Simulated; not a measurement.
# Ga9P9: results and run times by method

The system is a supercell of composition Ga9P9. A run at the HSE06 level (18 atoms, 6×6×1 k mesh) finished in 76 s, on one NVIDIA H100 GPU and 2 threads of an AMD EPYC 7R13 (Zen 3).

Cell: 18 atoms, edges of 3.894, 3.894 and 28.613 Å, angles of 90°, 90° and 120°, 20.87 Å³ per atom. Single points, run with an electronic-structure code. Settings: plane waves to 420 eV with PAW (an earlier set); no spin polarisation. Each run used one NVIDIA H100 GPU and 2 threads of an AMD EPYC 7R13 (Zen 3).

| Method | k mesh | Gap (eV) | Wall time | Notes |
| --- | --- | --- | --- | --- |
| PBE-D3(BJ) | 9×9×1 | 1.58 | 33 s | also forces |
| HSE06 | 6×6×1 | 2.35 | 76 s |  |

No cost ratio is given, since the runs differ in settings.

Times are wall-clock times, each measured once on a host shared with other jobs, which makes it rough. Other jobs may have used the GPU too. The times of the program are those of a development build of December 2026. Gaps lie between the cell's highest filled and lowest empty level on the k mesh. The results hold for the settings shown, and need not be converged.
